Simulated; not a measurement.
# CH7B2NOSi at 8 levels of theory: results, times and hardware

CH7B2NOSi has 13 atoms, and is taken here as neutral and with spin multiplicity 1. A run at the CCSD(T)/def2-TZVPP level (295 basis functions) took 15 min, on 4 threads of an Arm Neoverse V2.

Neighbour distances include: Si–N 1.72 Å, C–O 1.43 Å, B–O 1.40 Å, C–N 1.46 Å. Single points, computed with an electronic-structure code. Each run used 4 threads of an Arm Neoverse V2.

| Method | Basis | Energy (hartree) | Correlation energy (hartree) | HOMO–LUMO gap (eV) | Dipole (D) | Wall time | Notes |
| --- | --- | --- | --- | --- | --- | --- | --- |
| PBE-D4 | def2-TZVPP (295 functions) | −511.16396 | – | 3.24 | 1.42 | 3.4 s | also forces |
| r²SCAN-D4 | def2-TZVPP (295 functions) | −511.44368 | – | 3.87 | 1.38 | 6.5 s | also forces |
| PBE0-D4 | def2-TZVPP (295 functions) | −511.21724 | – | 5.60 | – | 3.9 s |  |
| ωB97M-V | def2-TZVPP (295 functions) | −511.48724 | – | 9.83 | 1.40 | 15 s | also forces |
| ωB97X-V | def2-TZVPP (295 functions) | −511.49271 | – | 10.21 | – | 10 s |  |
| B2PLYP | def2-TZVPP (295 functions) | −511.29729 | – | – | – | 8.0 s | 10 frozen orbitals |
| MP2 | def2-QZVPP (565 functions) | −510.68549 | −0.97691 | – | – | 33 s | 10 frozen orbitals |
| CCSD(T) | def2-TZVPP (295 functions) | −510.69133 | −1.00233 | – | – | 15 min | 10 frozen orbitals |

At the same numerical settings on the same kind of machine, r²SCAN-D4/def2-TZVPP took about 1.9 times as long as PBE-D4/def2-TZVPP, and ωB97M-V/def2-TZVPP about 4.3 times. No ratio to PBE-D4/def2-TZVPP is drawn for the other higher levels, since the runs differ in settings.

The CCSD(T)/def2-TZVPP run was launched with `dft run in.yaml --threads 4 --pin off --events-out ev --progress --plain --max-ram 10444MiB`.

Times are wall-clock times, each measured once on a host shared with other jobs, which makes it rough. The program was a development build of December 2026, and later builds may differ in speed. Unless noted, its times include a search for a lower state from other starts. The results hold for the settings shown, and need not be converged.
